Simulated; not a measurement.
# Li2SrSn: results and run times by method

The system is a crystal of composition Li2SrSn. A relaxation of cell and atoms at the r²SCAN level (4 atoms, 12×12×12 k mesh) finished in 44 s, on 1 thread of an Arm Neoverse V2. Every run below took under a minute.

Starting cell: 4 atoms, space group Fm-3m, edges of 5.062 Å, angles of 60°, 22.93 Å³ per atom. Relaxations of cell and atoms, computed with an electronic-structure code. Settings: a 12×12×12 k mesh; no spin polarisation.

| Method | Basis | Relaxed volume (Å³/atom) | Gap (eV) | Wall time | Hardware |
| --- | --- | --- | --- | --- | --- |
| PBE | PAW, 420 eV | 23.23 | none | 22 s | 1 thread, Intel Xeon Platinum 8488C (Sapphire Rapids) |
| r²SCAN | PAW, 500 eV | 23.09 | none | 44 s | 1 thread, Arm Neoverse V2 |

No cost ratio is given, since the runs differ in hardware and settings.

The r²SCAN run was launched with `dft run input.yaml --threads 1 --pin off --max-ram 2560MiB --backend cpu --events-out ev --progress --plain --runs-dir out`.

Times are wall-clock times, each measured once on a host shared with other jobs, which makes it rough. The times of the program are those of a development build of December 2026. The results hold for the settings shown, and need not be converged.
